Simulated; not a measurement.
Timings for GaGeNH4O: HF and r²SCAN

GaGeNH4O has 8 atoms, and is taken here as neutral and with spin multiplicity 1. A run at the r²SCAN-D4/def2-SVP level (112 basis functions) took 2.0 s, on 2 threads of an Intel Xeon Platinum 8259CL (Cascade Lake).

Neighbour distances include: Ge–O 1.58 Å, Ga–O 2.13 Å, Ga–N 1.81 Å, Ga–H 1.54 to 1.55 Å. Single points, computed with an electronic-structure code. Hardware for each run: 2 threads of an Intel Xeon Platinum 8259CL (Cascade Lake).

Method     Basis                     Energy (hartree)  HOMO–LUMO gap (eV)  Wall time  Notes
r²SCAN-D4  def2-SVP (112 functions)  −4133.56100       1.27                2.0 s      no search from other starts
HF         STO-3G (50 functions)     −4082.56530       –                   0.48 s

No cost ratio is given, since the runs differ in settings.

The r²SCAN-D4/def2-SVP run was launched with:
    dft run input.yaml --threads 2 --pin off --max-ram 4350MiB --events-out events.jsonl --progress --plain --runs-dir runs

Times are wall-clock times, each measured once on a shared host, where other jobs can slow it. The program was a development build of December 2026, and later builds may differ in speed. Unless noted, its times include a search for a lower state from other starts. Results belong to these settings; their convergence is not shown here.
